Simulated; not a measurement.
# How long does HSE06 take for BSi96C95?

The system is a supercell of composition BSi96C95 with a charge of −2 per cell. A run at the HSE06 level (192 atoms, 1×1×1 shifted k mesh) finished in 3.0 min, on one NVIDIA H100 GPU and 11 threads of an AMD EPYC 7R13 (Zen 3). Every run below took under five minutes.

Cell: 192 atoms, edges of 12.312, 15.994 and 10.076 Å, angles of 90°, 10.33 Å³ per atom. Single points with forces, populations and analysis of states, computed with an electronic-structure code. Settings: a 1×1×1 shifted k mesh; spin-polarised; symmetry off. Each one ran with one NVIDIA H100 GPU and 11 threads of an AMD EPYC 7R13 (Zen 3).

| Method | Basis | Gap (eV) | Largest force (eV/Å) | Net moment (μB) | Wall time |
| --- | --- | --- | --- | --- | --- |
| r²SCAN | PAW, 500 eV | 0.04 | 0.088 | 0.74 | 19 s |
| HSE06 | PAW, 420 eV | – | 0.044 | – | 3.0 min |

No ratio is drawn from the two times, since the runs differ in settings. At one k point in this cell, the results of HSE06 may be off.

The HSE06 run was launched with `dft run in.yaml --threads 11 --pin off --max-ram 154850MiB --runs-dir r --events-out ev --progress --plain --backend cuda --devices 0, --max-vram 75GiB`.

Times are wall-clock times, each measured once on a shared host, where other jobs can slow it. Other jobs may have used the GPU too. The program was a development build of December 2026, and later builds may differ in speed. With spin, its times can include a search for a lower state. Gaps lie between the cell's highest filled and lowest empty level on the k mesh. Results belong to these settings; their convergence is not shown here.
